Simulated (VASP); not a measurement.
# EuLa: results and run times by method

The system is a crystal of composition EuLa. A relaxation of cell and atoms at the r²SCAN level (2 atoms, 5×5×5 k mesh) needed 66 min in VASP, with 1 MPI rank on an Intel Xeon Platinum 8375C (Ice Lake).

Starting cell: 2 atoms, space group Pm-3m, edges of 4.410 Å, angles of 90°, 42.88 Å³ per atom. Relaxation of cell and atoms, run with VASP 6.6.1. Further output: populations. Settings: plane waves to 800 eV with PAW (Eu, La); a 5×5×5 k mesh; spin-polarised. r²SCAN took 66 min with 1 MPI rank on an Intel Xeon Platinum 8375C (Ice Lake). Result: relaxed volume 39.54 Å³/atom, no gap, net moment 7.60 μB.

The time of r²SCAN includes a first relaxation with PBE, which took 28 min.

Another cell: 2 atoms, space group Pm-3m, edges of 4.139 Å, angles of 90°, 35.46 Å³ per atom. Single point with populations, run with VASP 6.6.1. Settings: plane waves to 600 eV with PAW (Eu, La); a 10×10×10 k mesh; spin-polarised. PBEsol took 5.1 min with 1 MPI rank on an Intel Xeon. Result: no gap, pressure −0.1 GPa, net moment 7.75 μB.

Each step of the r²SCAN run was launched with `mpirun -np 1 vasp_std > vasp.out`.

Times are wall-clock times, each measured once on a host shared with other jobs, which makes it rough. The results hold for the settings shown, and need not be converged.
